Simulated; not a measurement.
# Al48HO72 at 2 levels of theory: results, times and hardware

The system is a supercell of composition Al48HO72 with a charge of −1 per cell. A relaxation of the atoms at the HSE06 level (121 atoms, 1×1×1 shifted k mesh) needed 58 s, on one NVIDIA GB300 GPU and 8 threads of an Arm Neoverse V2. Every run below took under a minute.

Starting cell: 121 atoms, edges of 9.548, 9.548 and 13.014 Å, angles of 90°, 90° and 120°, 8.49 Å³ per atom. Relaxation of the atoms, computed with an electronic-structure code. Further output: populations and analysis of states. Settings: plane waves to 420 eV with PAW; a 1×1×1 shifted k mesh; no spin polarisation; symmetry off. HSE06 took 58 s on one NVIDIA GB300 GPU and 8 threads of an Arm Neoverse V2. Result: gap 6.04 eV.

Starting cell: 121 atoms, edges of 9.548, 9.548 and 13.014 Å, angles of 90°, 90° and 120°, 8.49 Å³ per atom. Its atoms' positions may differ from those above. Relaxation of the atoms, computed with an electronic-structure code. Further output: populations. Settings: plane waves to 420 eV with PAW; a 1×1×1 shifted k mesh; no spin polarisation; symmetry off. PBEsol took 21 s on one NVIDIA GB300 GPU and 8 threads of an Arm Neoverse V2. Result: gap 4.22 eV.

The HSE06 run was launched with `dft run in.yaml --threads 8 --pin off --max-ram 118750MiB --runs-dir r --events-out ev --progress --plain --backend cuda --devices 0,`.

Each time is the wall time of a single run on a shared host, where other jobs can slow it. Other jobs may have used the GPU too. The program was a development build of December 2026, and later builds may differ in speed. Gaps lie between the cell's highest filled and lowest empty level on the k mesh. The 1×1×1 mesh is coarse, and a denser one would cost more. Results belong to these settings; their convergence is not shown here.
